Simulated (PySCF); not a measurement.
# C7H8: results and run times by method

C7H8 (SMILES CC12C=CC3C1C32) has 15 atoms, and is taken here as neutral and with spin multiplicity 1. An NMR calculation at the B3LYP/pcSseg-2 level (364 basis functions) needed 69 s in PySCF, on 1 thread of an Intel Xeon Platinum 8488C (Sapphire Rapids). Every run below took under five minutes.

Neighbour distances: C–C 1.34 to 1.52 Å, C–H 1.09 to 1.10 Å. NMR calculations, run with PySCF 2.14.0 (with in-house routines). Settings: density fitting. Each one ran with 1 thread of an Intel Xeon Platinum 8488C (Sapphire Rapids).
- B3LYP (pcSseg-2, 364 functions): 69 s; mean C shielding 105.4 ppm, mean H shielding 28.26 ppm, HOMO–LUMO gap 5.98 eV
- PBE0 (pcSseg-1, 159 functions; also field gradients and fields on a grid): 21 s; mean C shielding 113.7 ppm, mean H shielding 28.18 ppm, HOMO–LUMO gap 6.53 eV

No cost ratio is given, since the runs differ in settings.

Times are wall-clock times, each measured once on a host shared with other jobs, which makes it rough. Results belong to these settings; their convergence is not shown here.
